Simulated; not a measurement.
# Timings for C2H6ClGaO: HF and r²SCAN

C2H6ClGaO has 11 atoms, and is taken here as neutral and with spin multiplicity 1. A run at the r²SCAN-D4/def2-SVP level (122 basis functions) finished in 1.9 s, on 2 threads of an Intel Xeon Platinum 8488C (Sapphire Rapids).

Neighbour distances include: Ga–Cl 2.52 Å, Ga–O 1.73 Å, Ga–C 2.02 to 2.03 Å, C–Cl 1.82 Å. Single points, computed with an electronic-structure code. Hardware for each run: 2 threads of an Intel Xeon Platinum 8488C (Sapphire Rapids).
- r²SCAN-D4 (def2-SVP, 122 functions; no search from other starts): 1.9 s; energy −2539.48927 hartree, HOMO–LUMO gap 5.76 eV
- HF (STO-3G, 48 functions): 0.32 s; energy −2507.61643 hartree

No cost ratio is given, since the runs differ in settings.

The r²SCAN-D4/def2-SVP run was launched with `dft run input.yaml --threads 2 --pin off --max-ram 5220MiB --events-out events.jsonl --progress --plain --runs-dir runs`.

Times are wall-clock times, each measured once on a host shared with other jobs, which makes it rough. The program was a development build of December 2026, and later builds may differ in speed. Unless noted, its times include a search for a lower state from other starts. Results belong to these settings; their convergence is not shown here.
